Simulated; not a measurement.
# C2H5GaO: results and run times by method

C2H5GaO (SMILES C=[C](O)[GaH2]) has 9 atoms, and is taken here as neutral and with spin multiplicity 1. A run at the CCSD(T)/def2-TZVPP level (211 basis functions) finished in 1.7 min, on 2 threads of an AMD EPYC 7B13 (Zen 3). Every run below took under five minutes.

Neighbour distances include: Ga–C 1.96 Å, C–O 1.37 Å, C–C 1.34 Å, Ga–H 1.56 to 1.57 Å. Single points, computed with an electronic-structure code. Each run used 2 threads of an AMD EPYC 7B13 (Zen 3).

| Method | Basis | Energy (hartree) | Correlation energy (hartree) | HOMO–LUMO gap (eV) | Dipole (D) | Wall time | Notes |
| --- | --- | --- | --- | --- | --- | --- | --- |
| LDA | def2-TZVPP (211 functions) | −2075.00190 | – | 3.01 | – | 1.3 s |  |
| BLYP-D4 | def2-TZVPP (211 functions) | −2079.34664 | – | 3.01 | – | 2.2 s |  |
| B97M-V | def2-TZVPP (211 functions) | −2078.92462 | – | 3.38 | – | 8.0 s |  |
| r²SCAN-D4 | def2-TZVPP (211 functions) | −2079.21666 | – | 3.50 | 0.98 | 4.9 s | also forces |
| HSE06-D4 | def2-TZVPP (211 functions) | −2078.87546 | – | 4.24 | – | 3.4 s |  |
| PBE0-D4 | def2-TZVPP (211 functions) | −2078.88452 | – | 5.01 | – | 3.2 s |  |
| r²SCANh-D4 | def2-TZVPP (211 functions) | −2079.19679 | – | 4.21 | – | 4.8 s |  |
| B2PLYP | def2-TZVPP (211 functions) | −2078.82433 | – | – | – | 5.5 s | 12 frozen orbitals |
| MP2 | def2-QZVPP (410 functions) | −2077.90155 | −1.08237 | – | – | 23 s | 12 frozen orbitals |
| RPA@PBE | def2-TZVPP (211 functions) | −2077.97726 | −1.26966 | – | – | 5.5 s | 12 frozen orbitals |
| CCSD(T) | def2-TZVPP (211 functions) | −2077.62134 | −0.84998 | – | – | 1.7 min | 12 frozen orbitals |

At the same numerical settings on the same kind of machine, B2PLYP/def2-TZVPP took about 4.2 times as long as LDA/def2-TZVPP, RPA@PBE/def2-TZVPP about 4.2 times and CCSD(T)/def2-TZVPP about 79 times. No ratio to LDA/def2-TZVPP is drawn for r²SCAN-D4/def2-TZVPP or MP2/def2-QZVPP, since the runs differ in settings.

The CCSD(T)/def2-TZVPP run was launched with `dft run in.yaml --threads 2 --pin off --events-out ev --progress --plain --max-ram 4352MiB`.

Each time is the wall time of a single run on a shared host, where other jobs can slow it. The program was a development build of December 2026, and later builds may differ in speed. Unless noted, its times include a search for a lower state from other starts. Results belong to these settings; their convergence is not shown here.
